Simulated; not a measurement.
CH4BOS: results and run times by method

CH4BOS (SMILES CO[B]S) has 8 atoms, and is taken here as neutral and with spin multiplicity 2. A run at the CCSD(T)/def2-QZVPP level (361 basis functions) needed 4.9 min, on one NVIDIA H100 GPU and 2 threads of an AMD EPYC 7R13 (Zen 3). Every run below took under ten minutes.

Neighbour distances include: B–S 1.80 Å, C–O 1.42 Å, B–O 1.33 Å, S–H 1.34 Å. Single points, computed with an electronic-structure code. Settings: unrestricted.

Method     Basis                       Energy (hartree)  Correlation energy (hartree)  Dipole (D)  Wall time  Hardware                                            Notes
PBE-D4     def2-TZVPP (191 functions)  −538.49767        –                             1.66        2.8 s      2 threads, AMD EPYC 7R13 (Zen 3)                    also forces
r²SCAN-D4  def2-TZVPP (191 functions)  −538.73850        –                             1.78        5.5 s      2 threads, AMD EPYC 7R13 (Zen 3)                    also forces
B3LYP-D4   def2-TZVPP (191 functions)  −538.87463        –                             1.77        4.9 s      2 threads, AMD EPYC 7R13 (Zen 3)                    also forces
PBE0-D4    def2-TZVPP (191 functions)  −538.54082        –                             –           3.6 s      2 threads, AMD EPYC 7R13 (Zen 3)
ωB97M-V    def2-TZVPP (191 functions)  −538.75602        –                             1.78        12 s       2 threads, AMD EPYC 7R13 (Zen 3)                    also forces
B2PLYP     def2-TZVPP (191 functions)  −538.60087        –                             –           5.5 s      2 threads, AMD EPYC 7R13 (Zen 3)                    8 frozen orbitals
CCSD(T)    def2-TZVPP (191 functions)  −538.08004        −0.72522                      –           4.3 s      1 × NVIDIA H100 + 2 threads, AMD EPYC 7R13 (Zen 3)  8 frozen orbitals
CCSD(T)    def2-QZVPP (361 functions)  −538.14513        −0.77234                      –           4.9 min    1 × NVIDIA H100 + 2 threads, AMD EPYC 7R13 (Zen 3)  8 frozen orbitals

No ratio to PBE-D4/def2-TZVPP is drawn for the higher levels, because of different hardware or settings or searches for a lower state.

The CCSD(T)/def2-QZVPP run was launched with:
    dft run in.yaml --threads 2 --pin off --events-out ev --progress --plain --max-ram 22528MiB --backend cuda --devices 0, --max-vram 18GiB

Times are wall-clock times, each measured once on a shared host, where other jobs can slow it. Other jobs may have used the GPU too. The program was a development build of December 2026, and later builds may differ in speed. Unless noted, its times include a search for a lower state from other starts. The results hold for the settings shown, and need not be converged.
